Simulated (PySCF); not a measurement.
# C3H5FSi: results and run times by method

C3H5FSi (SMILES C#C[SiH2]CF) has 10 atoms, and is taken here as neutral and with spin multiplicity 1. An NMR calculation at the B3LYP/pcSseg-1 level (117 basis functions) needed 5.9 s in PySCF, on 1 thread of an Arm Neoverse V1. Every run below took under ten seconds.

Neighbour distances include: Si–C 1.83 to 1.90 Å, C–F 1.38 Å, C–C 1.22 Å, Si–H 1.49 Å. NMR calculations, run with PySCF 2.14.0 (with in-house routines). Settings: pcSseg-1 (117 functions); density fitting. Each one ran with 1 thread of an Arm Neoverse V1.
- B3LYP: 5.9 s; mean C shielding 91.6 ppm, mean H shielding 27.39 ppm, HOMO–LUMO gap 7.47 eV
- WP04: 5.9 s; mean C shielding 88.6 ppm, mean H shielding 27.91 ppm, HOMO–LUMO gap 7.08 eV

Times are wall-clock times, each measured once on a shared host, where other jobs can slow it. The results hold for the settings shown, and need not be converged.
